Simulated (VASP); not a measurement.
What PBE and r²SCAN cost for Mg2Sm

The system is a crystal of composition Mg2Sm. A run at the r²SCAN level (3 atoms, 5×5×3 k mesh) finished in 11 min in VASP, with 1 MPI rank on an Intel Xeon.

Cell: 3 atoms, space group P-3m1, edges of 4.466, 4.466 and 7.293 Å, angles of 90°, 90° and 120°, 41.99 Å³ per atom. Single points with forces and stress, run with VASP 6.6.1. Settings: a 5×5×3 k mesh; no spin polarisation. Each one ran with 1 MPI rank on an Intel Xeon.

Method  Basis                 Gap (eV)  Pressure (GPa)  Largest force (eV/Å)  Wall time
PBE     PAW (Mg, Sm), 600 eV  none      0.0             1.061                 90 s
r²SCAN  PAW (Mg, Sm), 800 eV  none      0.4             1.119                 11 min

No ratio is drawn from the two times, since the runs differ in settings. The forces show that the atoms are well away from equilibrium. The time of r²SCAN includes a first step with PBE, which took 2.4 min.

Each step of the r²SCAN run was launched with:
    mpirun -np 1 vasp_std > vasp.out

Times are wall-clock times, each measured once on a shared host, where other jobs can slow it. The results hold for the settings shown, and need not be converged.
